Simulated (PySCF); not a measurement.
# C7H7F at 2 levels of theory: results, times and hardware

C7H7F (SMILES C#CC1CCC=C1F) has 15 atoms, and is taken here as neutral and with spin multiplicity 1. A TDDFT calculation at the PBE0/def2-SVPD level (219 basis functions) needed 29 s in PySCF, on 1 thread of an Intel Xeon 6975P-C (Granite Rapids). Every run below took under a minute.

Neighbour distances: C–F 1.34 Å, C–C 1.20 to 1.54 Å, C–H 1.05 to 1.09 Å. TDDFT calculations with polarisability, run with PySCF 2.14.0 (with in-house routines). Settings: density fitting. Each run used 1 thread of an Intel Xeon 6975P-C (Granite Rapids).

| Method | Basis | Lowest singlet excitation (eV) | HOMO–LUMO gap (eV) | Wall time | Notes |
| --- | --- | --- | --- | --- | --- |
| LC-ωPBE | pcSseg-0 (86 functions) | 7.04 | 12.71 | 10 s | 3 singlets and 5 triplets |
| PBE0 | def2-SVPD (219 functions) | 6.55 | 7.44 | 29 s | 6 singlets and 2 triplets; also fields on a grid |

No cost ratio is given, since the runs differ in settings.

Each time is the wall time of a single run on a host shared with other jobs, which makes it rough. Results belong to these settings; their convergence is not shown here.
